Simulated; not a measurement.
# B13: results and run times by method

B13 has 13 atoms, and is taken here with a charge of +1 and with spin multiplicity 1. A run at the CCSD(T)/def2-SVP level (182 basis functions) needed 75 s, on 4 threads of an Arm Neoverse V2, building on an earlier run.

Neighbour distances: B–B 1.57 to 1.77 Å. Single points, computed with an electronic-structure code. Settings: no search from other starts. Each one ran with 4 threads of an Arm Neoverse V2.

| Method | Basis | Energy (hartree) | Correlation energy (hartree) | HOMO–LUMO gap (eV) | Wall time | Notes |
| --- | --- | --- | --- | --- | --- | --- |
| PBE-D4 | def2-SVP (182 functions) | −321.80132 | – | 1.40 | 3.1 s | started from an earlier run |
| r²SCAN-D4 | def2-TZVP (403 functions) | −322.39491 | – | 1.66 | 16 s | started from an earlier run |
| HF | 6-31G (117 functions) | −320.00333 | – | 7.58 | 1.3 s |  |
| B3LYP-D4 | 6-31G (117 functions) | −322.40063 | – | 2.65 | 2.5 s |  |
| PBE0-D4 | def2-SVP (182 functions) | −321.83888 | – | 2.97 | 4.0 s | started from an earlier run |
| RPA@PBE | def2-SVP (182 functions) | −321.58743 | −1.71716 | – | 6.5 s | 13 frozen orbitals; started from an earlier run |
| CCSD(T) | def2-SVP (182 functions) | −321.15135 | −1.21646 | – | 75 s | 13 frozen orbitals; started from an earlier run |

With matching settings and hardware, B3LYP-D4/6-31G took about 2.0 times as long as HF/6-31G. No ratio to HF/6-31G is drawn for PBE0-D4/def2-SVP, RPA@PBE/def2-SVP or CCSD(T)/def2-SVP, since the runs differ in settings.

The CCSD(T)/def2-SVP run was launched with `dft run in.yaml --threads 4 --pin off --events-out ev --progress --plain --max-ram 6963MiB`.

Each time is the wall time of a single run on a shared host, where other jobs can slow it. The program was a development build of December 2026, and later builds may differ in speed. The results hold for the settings shown, and need not be converged.
